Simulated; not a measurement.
# CH5AgO: results and run times by method

CH5AgO has 8 atoms, and is taken here with a charge of +1 and with spin multiplicity 2. A run at the MP2/def2-SVPD level (117 basis functions) took 5.1 s, on 1 thread of an Intel Xeon 6975P-C (Granite Rapids). Every run below took under ten seconds.

Neighbour distances: Ag–O 2.27 Å, Ag–C 2.06 Å, O–H 0.96 Å, C–H 1.09 Å. Single points, run with an electronic-structure code. Settings: def2-SVPD (117 functions); unrestricted; core potential. Each one ran with 1 thread of an Intel Xeon 6975P-C (Granite Rapids).
- HF: 4.2 s; energy −261.38612 hartree
- MP2 (2 frozen orbitals): 5.1 s; energy −262.08241 hartree, correlation energy −0.69629 hartree

No cost ratio is given, because of searches for a lower state.

The MP2 run was launched with `dft run run.yaml --threads 1 --pin off --max-ram 2610MiB --events-out events.jsonl --progress --plain --runs-dir runs`.

Each time is the wall time of a single run on a shared host, where other jobs can slow it. The times of the program are those of a development build of December 2026. Unless noted, its times include a search for a lower state from other starts. Results belong to these settings; their convergence is not shown here.
